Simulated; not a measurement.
# Timings for NbH3: PBE and r²SCAN

The system is a crystal of composition NbH3. A run at the r²SCAN level (4 atoms, 12×12×10 k mesh) finished in 6.9 s, on 1 thread of an Intel Xeon at 2.7 GHz. Every run below took under a minute.

Starting cell: 4 atoms, space group P-3m1, edges of 3.075, 3.075 and 3.910 Å, angles of 90°, 90° and 120°, 8.01 Å³ per atom. Relaxation of cell and atoms, computed with an electronic-structure code. Settings: plane waves to 420 eV with PAW; a 12×12×10 k mesh; no spin polarisation. PBE took 22 s on 1 thread of an Intel Xeon at 2.7 GHz. Result: relaxed volume 7.93 Å³/atom, no gap.

Another cell: 4 atoms, space group P-3m1, edges of 3.077, 3.077 and 3.869 Å, angles of 90°, 90° and 120°, 7.93 Å³ per atom. Single point with forces and stress, computed with an electronic-structure code. Settings: plane waves to 500 eV with PAW; a 12×12×10 k mesh; no spin polarisation. r²SCAN took 6.9 s on 1 thread of an Intel Xeon at 2.7 GHz. Result: no gap, pressure −1.4 GPa, largest force 0.095 eV/Å.

The r²SCAN run was launched with `dft run input.yaml --threads 1 --pin off --max-ram 2560MiB --backend cpu --events-out ev --progress --plain --runs-dir out`.

Times are wall-clock times, each measured once on a shared host, where other jobs can slow it. The program was a development build of December 2026, and later builds may differ in speed. The results hold for the settings shown, and need not be converged.
